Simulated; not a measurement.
What PBE and CCSD(T) cost for SiNO

SiNO has 3 atoms, and is taken here as neutral and with spin multiplicity 4, which need not be its ground state. A run at the CCSD(T)/def2-QZVPP level (184 basis functions) took 88 s, on 4 threads of an Arm Neoverse V2.

Neighbour distances: Si–O 1.51 Å, Si–N 1.64 Å. Single points, computed with an electronic-structure code. Settings: unrestricted.

Method    Basis                       Energy (hartree)  Correlation energy (hartree)  Dipole (D)  Wall time  Hardware                                            Notes
PBE       cc-pVDZ (46 functions)      −418.96607        –                             –           1.5 s      1 thread, AMD EPYC 9R45 (Zen 5)
r²SCAN    cc-pVDZ (46 functions)      −419.15825        –                             1.84        1.1 s      1 thread, AMD EPYC 9R45 (Zen 5)                     also forces
HF        cc-pVDZ (46 functions)      −418.05918        –                             –           0.54 s     1 thread, AMD EPYC 9R45 (Zen 5)
B3LYP     cc-pVDZ (46 functions)      −419.26061        –                             –           0.57 s     1 thread, AMD EPYC 9R45 (Zen 5)
HSE06     cc-pVDZ (46 functions)      −418.96679        –                             –           0.66 s     1 thread, AMD EPYC 9R45 (Zen 5)
PBE0      cc-pVDZ (46 functions)      −418.97833        –                             2.16        0.69 s     1 thread, AMD EPYC 9R45 (Zen 5)                     also forces
B2PLYP    cc-pVDZ (46 functions)      −419.01246        –                             –           1.4 s      1 thread, AMD EPYC 9R45 (Zen 5)                     7 frozen orbitals
MP2       def2-SVP (46 functions)     −418.22655        −0.36689                      –           2.2 s      1 thread, AMD EPYC 9R45 (Zen 5)                     7 frozen orbitals; also forces
RPA@PBE   cc-pVDZ (46 functions)      −418.63105        −0.63378                      –           2.3 s      1 thread, AMD EPYC 9R45 (Zen 5)                     7 frozen orbitals
CCSD(T)   def2-TZVPP (104 functions)  −418.64610        −0.50341                      –           32 s       1 × NVIDIA H100 + 2 threads, AMD EPYC 7R13 (Zen 3)  7 frozen orbitals
CCSD(T)   def2-QZVPP (184 functions)  −418.69639        −0.53819                      –           88 s       4 threads, Arm Neoverse V2                          7 frozen orbitals
BCCD(T)   cc-pVDZ (46 functions)      −418.46634        −0.40716                      –           5.5 s      1 thread, AMD EPYC 9R45 (Zen 5)                     7 frozen orbitals
CCSDT(Q)  cc-pVDZ (46 functions)      −418.47156        −0.41238                      –           26 s       1 thread, AMD EPYC 9R45 (Zen 5)                     7 frozen orbitals

No ratio to PBE/cc-pVDZ is drawn for the higher levels, because of different hardware or settings or searches for a lower state. The T1 diagnostic reaches 0.057, so coupled cluster is less dependable here than usual.

The CCSD(T)/def2-QZVPP run was launched with:
    dft run in.yaml --threads 4 --pin off --events-out ev --progress --plain --max-ram 9574MiB

Times are wall-clock times, each measured once on a host shared with other jobs, which makes it rough. Other jobs may have used the GPU too. The program was a development build of December 2026, and later builds may differ in speed. Unless noted, its times include a search for a lower state from other starts. The results hold for the settings shown, and need not be converged.
